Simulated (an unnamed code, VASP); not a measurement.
# How long does r²SCAN take for PbSb?

The system is a crystal of composition PbSb. A run at the r²SCAN level (2 atoms, 9×9×9 k mesh) needed 1.7 min in VASP, with 1 MPI rank on an Intel Xeon (Emerald Rapids).

Starting cell: 2 atoms, space group F-43m, edges of 5.000 Å, angles of 60°, 44.19 Å³ per atom. Relaxation of cell and atoms, run with the unnamed code. Settings: plane waves to 420 eV with PAW; a 14×14×14 k mesh; no spin polarisation; PBE. Result: relaxed volume 44.39 Å³/atom, no gap.

Another cell: 2 atoms, space group F-43m, edges of 4.814 Å, angles of 60°, 39.45 Å³ per atom. Single point, computed with VASP 6.6.1. Settings: plane waves to 550 eV with PAW (Pb_d, Sb); a 9×9×9 k mesh; no spin polarisation. r²SCAN took 1.7 min with 1 MPI rank on an Intel Xeon (Emerald Rapids). Result: no gap, pressure 3.2 GPa.

The time of r²SCAN includes a first step with PBE, which took 21 s.

Each step of the r²SCAN run was launched with `mpirun -np 1 vasp_std > vasp.out`.

Times are wall-clock times, each measured once on a host shared with other jobs, which makes it rough. The unnamed code was a development build of December 2026. The results hold for the settings shown, and need not be converged.
